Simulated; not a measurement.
# The cost of calculations on CaB2N2H10

The system is a crystal of composition CaB2N2H10. A run at the r²SCAN level (15 atoms, 8×8×5 k mesh) needed 44 s, on 1 thread of an Intel Xeon 6975P-C (Granite Rapids).

Cell: 15 atoms, space group C2, edges of 5.052, 5.052 and 6.354 Å, angles of 93.1°, 93.1° and 52.5°, 8.57 Å³ per atom. Single points with forces, stress, populations and field gradients, run with an electronic-structure code. Settings: an 8×8×5 k mesh; no spin polarisation. Each run used 1 thread of an Intel Xeon 6975P-C (Granite Rapids).

| Method | Basis | Gap (eV) | Pressure (GPa) | Largest force (eV/Å) | Wall time |
| --- | --- | --- | --- | --- | --- |
| PBE | PAW, 420 eV | 3.80 | 0.4 | 0.115 | 25 s |
| r²SCAN | PAW, 500 eV | 4.24 | −1.4 | 0.396 | 44 s |

No cost ratio is given, since the runs differ in settings.

The r²SCAN run was launched with `dft run input.yaml --threads 1 --pin off --max-ram 2560MiB --backend cpu --events-out ev --progress --plain --runs-dir out`.

Times are wall-clock times, each measured once on a shared host, where other jobs can slow it. The program was a development build of December 2026, and later builds may differ in speed. Gaps are read on the k mesh, which can miss the band edges. The results hold for the settings shown, and need not be converged.
